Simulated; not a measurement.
# AlH3O3 at 5 levels of theory: results, times and hardware

The system is a periodic cell of composition AlH3O3. A run at the HSE06 level (14 atoms, 4×4×4 k mesh) took 2.3 min, on one NVIDIA H100 GPU and 2 threads of an AMD EPYC 7R13 (Zen 3). Every run below took under five minutes.

Cell: 14 atoms, space group P1, edges of 4.870, 5.060 and 5.166 Å, angles of 105°, 98.6° and 118°, 7.35 Å³ per atom. Single points with forces, stress and bands on a path, run with an electronic-structure code. Settings: no spin polarisation. Hardware for each run: one NVIDIA H100 GPU and 2 threads of an AMD EPYC 7R13 (Zen 3).
- PBE (plane waves to 420 eV with PAW; 6×6×6 mesh): 13 s; gap 5.31 eV, pressure 6.2 GPa, largest force 0.384 eV/Å
- r²SCAN (plane waves to 500 eV with PAW; 6×6×6 mesh; also fields on a grid): 33 s; gap 5.99 eV, pressure 0.8 GPa, largest force 0.067 eV/Å
- HSE06 (plane waves to 420 eV with PAW; 4×4×4 mesh; also fields on a grid): 2.3 min; gap 7.20 eV, pressure 0.7 GPa, largest force 0.250 eV/Å
- PBE0 (plane waves to 420 eV with PAW; 4×4×4 mesh): 43 s; gap 7.96 eV, pressure 0.6 GPa, largest force 0.245 eV/Å

No ratio to PBE is drawn for r²SCAN, HSE06 or PBE0, since the runs differ in settings.

Starting cell: 14 atoms, space group P1, edges of 4.895, 5.087 and 5.127 Å, angles of 103.5°, 98.7° and 117.8°, 7.48 Å³ per atom. Relaxation of cell and atoms, computed with an electronic-structure code. Settings: plane waves to 500 eV with PAW; a 6×6×6 k mesh; no spin polarisation. r²SCAN+rVV10 took 42 s on one NVIDIA H100 GPU and 2 threads of an AMD EPYC 7R13 (Zen 3). Result: relaxed volume 7.35 Å³/atom, gap 5.90 eV.

Each time is the wall time of a single run on a shared host, where other jobs can slow it. Other jobs may have used the GPU too. The times of the program are those of a development build of December 2026. Gaps are read on the k mesh, which can miss the band edges. Results belong to these settings; their convergence is not shown here.
